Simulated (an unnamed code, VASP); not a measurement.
# CrAl: PBEsol and r²SCAN

The system is a crystal of composition CrAl. A run at the r²SCAN level (4 atoms, 6×6×6 k mesh) finished in 20 min in VASP, with 1 MPI rank on an AMD EPYC 7R13 (Zen 3).

Starting cell: 4 atoms, space group Cmcm, edges of 4.591, 4.591 and 3.203 Å, angles of 90°, 90° and 139.2°, 11.04 Å³ per atom. Relaxation of cell and atoms, computed with the unnamed code. Settings: plane waves to 420 eV with PAW; a 6×6×6 k mesh; no spin polarisation; PBEsol. Result: relaxed volume 12.86 Å³/atom, no gap.

Another cell: 4 atoms, space group Cmcm, edges of 4.604, 4.604 and 3.212 Å, angles of 90°, 90° and 139.1°, 11.14 Å³ per atom. Single point with forces, stress and populations, run with VASP 6.6.1. Settings: plane waves to 550 eV with PAW (Al, Cr_pv); a 6×6×6 k mesh; spin-polarised. r²SCAN took 20 min with 1 MPI rank on an AMD EPYC 7R13 (Zen 3). Result: no gap, pressure 56.5 GPa, largest force 9.114 eV/Å.

The forces show that the atoms are well away from equilibrium. The time of r²SCAN includes a first step with PBE, which took 3.6 min. A busy host probably lengthened the run of r²SCAN.

Each step of the r²SCAN run was launched with `mpirun -np 1 vasp_std > vasp.out`.

Times are wall-clock times, each measured once on a host shared with other jobs, which makes it rough. Some runs may not have reached the lowest state. Results belong to these settings; their convergence is not shown here.
